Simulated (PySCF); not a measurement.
# Timings for C3H6Se: OPBE and PBE0

C3H6Se (SMILES [SeH]C1CC1) has 10 atoms, and is taken here as neutral and with spin multiplicity 1. An NMR calculation at the PBE0/pcSseg-1 level (122 basis functions) needed 6.3 s in PySCF, on 1 thread of an Intel Xeon 6975P-C (Granite Rapids). Every run below took under ten seconds.

Neighbour distances: C–Se 1.95 Å, C–C 1.49 to 1.50 Å, Se–H 1.45 Å, C–H 1.08 Å. NMR calculations, run with PySCF 2.14.0 (with in-house routines). Settings: density fitting. Each one ran with 1 thread of an Intel Xeon 6975P-C (Granite Rapids).

| Method | Basis | Mean C shielding (ppm) | Mean H shielding (ppm) | HOMO–LUMO gap (eV) | Wall time |
| --- | --- | --- | --- | --- | --- |
| OPBE | 6-31G* (86 functions) | 183.0 | 30.99 | 4.85 | 6.8 s |
| PBE0 | pcSseg-1 (122 functions) | 176.1 | 30.44 | 6.82 | 6.3 s |

No ratio is drawn from the two times, since the runs differ in settings.

Each time is the wall time of a single run on a host shared with other jobs, which makes it rough. The results hold for the settings shown, and need not be converged.
